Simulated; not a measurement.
The cost of calculations on ZrCu4

ZrCu4 has 5 atoms, and is taken here with a charge of +1 and with spin multiplicity 4, which need not be its ground state. A run at the MP2/def2-TZVP level (220 basis functions) took 28 s, on 4 threads of an Arm Neoverse V1, building on an earlier run.

Neighbour distances: Zr–Cu 2.61 to 2.63 Å, Cu–Cu 2.40 to 2.43 Å. Single points, computed with an electronic-structure code. Settings: def2-TZVP (220 functions); unrestricted; no search from other starts; core potential; started from an earlier run. Hardware for each run: 4 threads of an Arm Neoverse V1.

Method     Energy (hartree)  Correlation energy (hartree)  Wall time  Notes
PBE-D4     −6608.02811       –                             29 s
revPBE-D4  −6608.63145       –                             28 s
r²SCAN-D4  −6608.93581       –                             1.7 min
PBE0-D4    −6607.95390       –                             38 s
MP2        −6604.03649       −2.02057                      28 s       36 frozen orbitals

No ratio to PBE-D4 is drawn for r²SCAN-D4, PBE0-D4 or MP2, because of a start from an earlier run. ⟨S²⟩ of the unrestricted determinant reaches 3.96, against 3.75 for a pure spin state.

The MP2 run was launched with:
    dft run in.yaml --threads 4 --pin off --events-out ev --progress --plain --max-ram 8704MiB

Each time is the wall time of a single run on a host shared with other jobs, which makes it rough. The times of the program are those of a development build of December 2026. Results belong to these settings; their convergence is not shown here.
